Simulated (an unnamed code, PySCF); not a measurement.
# C2H6Br2O at 2 levels of theory: results, times and hardware

C2H6Br2O (SMILES BrBr.COC) has 11 atoms, and is taken here as neutral and with spin multiplicity 1. An NMR calculation at the PBE0/pcSseg-1 level (163 basis functions) needed 47 s in PySCF, on 1 thread of an Arm Neoverse N1.

Neighbour distances: Br–Br 2.34 Å, C–O 1.41 Å, C–H 1.10 Å. No bond of normal length joins Br2 and C2H6O, which come within 2.54 Å. NMR calculation with field gradients and a triplet excitation, run with PySCF 2.14.0 (with in-house routines). Settings: pcSseg-1 (163 functions); density fitting. PBE0 took 47 s on 1 thread of an Arm Neoverse N1. Result: mean C shielding 122.6 ppm, mean H shielding 28.10 ppm, HOMO–LUMO gap 4.73 eV.

Another geometry was used too. Neighbour distances: Br–Br 2.30 Å, C–O 1.40 Å, C–H 1.10 to 1.11 Å. No bond of normal length joins Br2 and C2H6O, which come within 3.41 Å. Single point, computed with the unnamed code. Settings: def2-QZVPPD (586 functions), PBE. Result: energy −5302.54566 hartree, HOMO–LUMO gap 1.58 eV.

Times are wall-clock times, each measured once on a host shared with other jobs, which makes it rough. The unnamed code was a development build of December 2026. The results hold for the settings shown, and need not be converged.
